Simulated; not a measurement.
# Timings for CH7BeGaS: HF and r²SCAN

CH7BeGaS has 11 atoms, and is taken here as neutral and with spin multiplicity 1. A run at the r²SCAN-D4/def2-SVP level (108 basis functions) needed 1.4 s, on 2 threads of an Intel Xeon 6975P-C (Granite Rapids). Every run below took under ten seconds.

Neighbour distances include: Ga–S 2.37 Å, Ga–C 2.10 Å, Be–Ga 2.43 Å, Be–S 2.04 Å. Single points, computed with an electronic-structure code. Each run used 2 threads of an Intel Xeon 6975P-C (Granite Rapids).
- r²SCAN-D4 (def2-SVP, 108 functions; no search from other starts): 1.4 s; energy −2379.63405 hartree
- HF (STO-3G, 44 functions): 0.22 s; energy −2350.01884 hartree

No cost ratio is given, since the runs differ in settings.

The r²SCAN-D4/def2-SVP run was launched with `dft run input.yaml --threads 2 --pin off --max-ram 4350MiB --events-out events.jsonl --progress --plain --runs-dir runs`.

Times are wall-clock times, each measured once on a shared host, where other jobs can slow it. The times of the program are those of a development build of December 2026. Unless noted, its times include a search for a lower state from other starts. The results hold for the settings shown, and need not be converged.
